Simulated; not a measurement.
# How long does r²SCAN take for ZrPbO4?

The system is a crystal of composition ZrPbO4. A relaxation of cell and atoms at the r²SCAN level (12 atoms, 8×6×8 k mesh) needed 13 min, on 2 threads of an Intel Xeon Platinum 8488C (Sapphire Rapids).

Starting cell: 12 atoms, space group P2/c, edges of 5.827, 5.827 and 6.101 Å, angles of 90°, 118.5° and 90°, 15.17 Å³ per atom. Relaxation of cell and atoms, run with an electronic-structure code. Settings: plane waves to 500 eV with PAW; an 8×6×8 k mesh; no spin polarisation. r²SCAN took 13 min on 2 threads of an Intel Xeon Platinum 8488C (Sapphire Rapids). Result: relaxed volume 15.19 Å³/atom, gap 2.43 eV.

Starting cell: 12 atoms, space group P2/c, edges of 5.890, 5.890 and 6.168 Å, angles of 90°, 118.5° and 90°, 15.67 Å³ per atom. Relaxation of cell and atoms, run with an electronic-structure code. Settings: plane waves to 420 eV with PAW; an 8×6×8 k mesh; no spin polarisation. PBE took 11 min on 2 threads of an Arm Neoverse V1. Result: relaxed volume 15.68 Å³/atom, gap 1.74 eV.

The r²SCAN run was launched with `dft run input.yaml --threads 2 --pin off --max-ram 5120MiB --backend cpu --events-out ev --progress --plain --runs-dir out`.

Times are wall-clock times, each measured once on a host shared with other jobs, which makes it rough. The times of the program are those of a development build of December 2026. Gaps are read on the k mesh, which can miss the band edges. The results hold for the settings shown, and need not be converged.
